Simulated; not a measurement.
# What PBE and r²SCAN cost for Ti3H2O7

The system is a periodic cell of composition Ti3H2O7. A run at the r²SCAN level (24 atoms, 6×3×3 k mesh) finished in 4.8 min, on 1 thread of an AMD EPYC 7R43 (Zen 3). Every run below took under five minutes.

Cell: 24 atoms, space group P1, edges of 3.797, 8.410 and 9.402 Å, angles of 80.2°, 90° and 77.3°, 12.02 Å³ per atom. Single points with forces, stress, populations and field gradients, computed with an electronic-structure code. Settings: a 6×3×3 k mesh; no spin polarisation. Each run used 1 thread of an AMD EPYC 7R43 (Zen 3).

| Method | Basis | Gap (eV) | Pressure (GPa) | Largest force (eV/Å) | Wall time |
| --- | --- | --- | --- | --- | --- |
| PBE | PAW, 420 eV | 2.77 | −1.0 | 0.294 | 2.5 min |
| r²SCAN | PAW, 500 eV | 3.12 | −4.8 | 0.658 | 4.8 min |

No ratio is drawn from the two times, since the runs differ in settings.

The r²SCAN run was launched with `dft run input.yaml --threads 1 --pin off --max-ram 2560MiB --backend cpu --events-out ev --progress --plain --runs-dir out`.

Each time is the wall time of a single run on a shared host, where other jobs can slow it. The program was a development build of December 2026, and later builds may differ in speed. Gaps are read on the k mesh, which can miss the band edges. Results belong to these settings; their convergence is not shown here.
